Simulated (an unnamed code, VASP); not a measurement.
What r²SCAN cost for C8F2

The system is a slab of composition C8F2. A relaxation of the atoms at the r²SCAN level (10 atoms, 12×12×1 k mesh) took 83 s in the unnamed code, on 2 threads of an AMD EPYC 7R43 (Zen 3).

Starting cell: 10 atoms, edges of 2.518, 2.518 and 23.201 Å, angles of 90°, 90° and 120°. Relaxation of the atoms, run with the unnamed code. Further output: fields on a grid. Settings: plane waves to 500 eV with PAW (an earlier set); a 12×12×1 k mesh; no spin polarisation. r²SCAN took 83 s on 2 threads of an AMD EPYC 7R43 (Zen 3). Result: gap 4.88 eV.

Another structure of this composition, at the start: 10 atoms, edges of 2.517, 2.517 and 23.200 Å, angles of 90°, 90° and 120°. Relaxation of the atoms, computed with VASP 6.6.1. Settings: plane waves to 520 eV with PAW (C, F); a 12×12×1 k mesh; no spin polarisation. PBE result: gap 4.47 eV.

The r²SCAN run was launched with:
    dft run input.yaml --threads 2 --pin off --max-ram 5120MiB --backend cpu --events-out ev --progress --plain --runs-dir out

Each time is the wall time of a single run on a host shared with other jobs, which makes it rough. The unnamed code was a development build of December 2026, and later builds may differ in speed. Gaps lie between the cell's highest filled and lowest empty level on the k mesh. Results belong to these settings; their convergence is not shown here.
